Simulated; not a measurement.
# The cost of calculations on BeGa16N16

The system is a supercell of composition BeGa16N16 with a charge of +1 per cell. A run at the HSE06 level (33 atoms, 1×1×1 shifted k mesh) needed 2.3 min, on 8 threads of an Arm Neoverse V1, building on an earlier run. Every run below took under five minutes.

Cell: 33 atoms, edges of 6.437, 6.437 and 10.487 Å, angles of 90°, 90° and 120°, 11.40 Å³ per atom. Single points with forces, run with an electronic-structure code. Settings: a 1×1×1 shifted k mesh; spin-polarised; total moment held. Each run used 8 threads of an Arm Neoverse V1.

| Method | Basis | Gap (eV) | Largest force (eV/Å) | Net moment (μB) | Wall time | Notes |
| --- | --- | --- | --- | --- | --- | --- |
| LDA | PAW (an earlier set), 420 eV | 0.46 | 0.156 | 1.00 | 7.0 s |  |
| PBE | PAW (an earlier set), 550 eV | 0.70 | 0.030 | 1.00 | 10 s |  |
| r²SCAN | PAW (an earlier set), 500 eV | 1.13 | 0.186 | 1.00 | 15 s |  |
| HSE06 | PAW (an earlier set), 420 eV | 1.76 | 0.249 | 1.00 | 2.3 min | started from an earlier run; also populations, field gradients and analysis of states |

No ratio to PBE is drawn for r²SCAN or HSE06, since the runs differ in settings. From LDA to HSE06 the gap goes from 0.46 to 1.76 eV. At one k point in this cell, the results of HSE06 may be off.

The HSE06 run was launched with `dft run input.yaml --threads 8 --pin off --max-ram 19783MiB --backend cpu --events-out ev --progress --plain --runs-dir out`.

Each time is the wall time of a single run on a host shared with other jobs, which makes it rough. The program was a development build of December 2026, and later builds may differ in speed. With spin, its times can include a search for a lower state. Gaps lie between the cell's highest filled and lowest empty level on the k mesh. The 1×1×1 mesh is coarse, and a denser one would cost more. The results hold for the settings shown, and need not be converged.
